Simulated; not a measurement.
# BH2OBrCl2 at 2 levels of theory: results, times and hardware

BH2OBrCl2 has 7 atoms, and is taken here as neutral and with spin multiplicity 1. A geometry optimisation at the r²SCANh-D4/def2-SVP level (106 basis functions) took 37 s, on 4 threads of an Intel Xeon Platinum 8259CL (Cascade Lake). Every run below took under five minutes.

Neighbour distances at the start: B–Cl 1.75 to 1.83 Å, B–O 1.33 Å, Br–H 1.50 Å, O–H 0.96 Å. No bond of normal length joins BHOCl2 and HBr, which come within 2.57 Å. Geometry optimisation, run with an electronic-structure code. Settings: def2-SVP (106 functions). r²SCANh-D4 took 37 s on 4 threads of an Intel Xeon Platinum 8259CL (Cascade Lake). Result: energy −3595.17749 hartree, dipole 2.08 D.

Neighbour distances at the start: B–Cl 1.75 to 1.84 Å, B–O 1.35 Å, Br–H 1.51 Å, O–H 0.98 Å. No bond of normal length joins BHOCl2 and HBr, which come within 2.57 Å. Geometry optimisation, computed with an electronic-structure code. Settings: def2-SVP (106 functions). PBE took 89 s on 2 threads of an Arm Neoverse N1. Result: energy −3594.42068 hartree, dipole 1.31 D.

The r²SCANh-D4 run was launched with `dft run input.yaml --threads 4 --pin off --max-ram 5120MiB --backend cpu --events-out ev --progress --plain --runs-dir out`.

Each time is the wall time of a single run on a shared host, where other jobs can slow it. The program was a development build of December 2026, and later builds may differ in speed. Unless noted, its times include a search for a lower state from other starts. Results belong to these settings; their convergence is not shown here.
